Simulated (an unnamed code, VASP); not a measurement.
# NH15O6 at 2 levels of theory: results, times and hardware

The system is a disordered cell of composition NH15O6. A relaxation of the atoms at the r²SCAN level (22 atoms, 1×1×1 k mesh) needed 2.7 min in the unnamed code, on 1 thread of an Arm Neoverse V1.

Starting cell: 22 atoms, edges of 6.028 Å, angles of 90°, 9.95 Å³ per atom. Relaxation of the atoms, run with the unnamed code. Settings: plane waves to 500 eV with PAW; a 1×1×1 k mesh; no spin polarisation. r²SCAN took 2.7 min on 1 thread of an Arm Neoverse V1. Result: gap 4.82 eV.

Another structure of this composition: 22 atoms, edges of 5.820 Å, angles of 90°, 8.96 Å³ per atom. Single point with forces and stress, run with VASP 6.6.1. Settings: plane waves to 1000 eV with PAW (H_h, N_h, O_h); a 1×1×1 k mesh; no spin polarisation; PBE-D3(BJ) with 1 MPI rank on an Intel Xeon Platinum 8259CL (Cascade Lake). Result: pressure 0.3 GPa, largest force 0.223 eV/Å.

The r²SCAN run was launched with `dft run input.yaml --threads 1 --pin off --max-ram 3072MiB --backend cpu --events-out ev --progress --plain --runs-dir out`.

Times are wall-clock times, each measured once on a shared host, where other jobs can slow it. The times of the unnamed code are those of a development build of December 2026. Gaps lie between the cell's highest filled and lowest empty level on the k mesh. The 1×1×1 mesh is coarse, and a denser one would cost more. The results hold for the settings shown, and need not be converged.
